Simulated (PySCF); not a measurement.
# What SVWN5 and PBE0 cost for CH7AsBS

CH7AsBS (SMILES CS[BH2-][AsH2]) has 11 atoms, and is taken here with a charge of −1 and with spin multiplicity 1. A run at the PBE0/def2-SVP level (113 basis functions) took 69 s in PySCF, on 1 thread of an Intel Xeon at 2.7 GHz.

Neighbour distances include: B–As 2.08 Å, C–S 1.82 Å, B–S 1.95 Å, As–H 1.53 Å. Single points with forces, computed with PySCF 2.14.0. Each run used 1 thread of an Intel Xeon at 2.7 GHz.

| Method | Basis | Energy (hartree) | HOMO–LUMO gap (eV) | Wall time | Notes |
| --- | --- | --- | --- | --- | --- |
| SVWN5 | def2-SVP (113 functions) | −2695.49343 | 4.21 | 35 s |  |
| HF | def2-SVP (113 functions) | −2697.93196 | 12.07 | 18 s |  |
| B3LYP | 6-31G* (98 functions) | −2701.05243 | 6.03 | 55 s | Cartesian functions |
| PBE0 | def2-SVP (113 functions) | −2700.34320 | 6.31 | 69 s |  |

At the same numerical settings on the same kind of machine, PBE0/def2-SVP took about 2.0 times as long as SVWN5/def2-SVP. No ratio to SVWN5/def2-SVP is drawn for B3LYP/6-31G*, since the runs differ in settings. The highest filled level lies above zero in at least one run, where the extra charge is then held only by the finite basis.

The PBE0/def2-SVP run was launched with `OMP_NUM_THREADS=1 python input.py`.

Each time is the wall time of a single run on a host shared with other jobs, which makes it rough. Results belong to these settings; their convergence is not shown here.
